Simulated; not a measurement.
# How long does HSE06 take for NbMo23S48?

The system is a supercell of composition NbMo23S48 with a charge of −1 per cell. A run at the HSE06 level (72 atoms, 1×1×1 shifted k mesh) took 25 s, on one NVIDIA H100 GPU and 4 threads of an AMD EPYC 7R13 (Zen 3), building on an earlier run. Every run below took under a minute.

Cell: 72 atoms, edges of 10.816, 10.816 and 12.083 Å, angles of 90°, 90° and 120°, 17.00 Å³ per atom. Single points with forces, run with an electronic-structure code. Settings: no spin polarisation. Each run used one NVIDIA H100 GPU and 4 threads of an AMD EPYC 7R13 (Zen 3).

| Method | Basis | k mesh | Gap (eV) | Largest force (eV/Å) | Wall time | Notes |
| --- | --- | --- | --- | --- | --- | --- |
| PBE | PAW (an earlier set), 420 eV | 2×2×2 shifted | 1.12 | 0.059 | 15 s | started from an earlier run; also populations and analysis of states |
| r²SCAN | PAW (an earlier set), 500 eV | 1×1×1 shifted | 1.73 | 0.213 | 12 s |  |
| HSE06 | PAW (an earlier set), 420 eV | 1×1×1 shifted | 2.21 | 0.562 | 25 s | started from an earlier run; also populations and analysis of states |

No ratio to PBE is drawn for r²SCAN or HSE06, since the runs differ in settings.

Each time is the wall time of a single run on a host shared with other jobs, which makes it rough. Other jobs may have used the GPU too. The program was a development build of December 2026, and later builds may differ in speed. Gaps lie between the cell's highest filled and lowest empty level on the k mesh. Results belong to these settings; their convergence is not shown here.
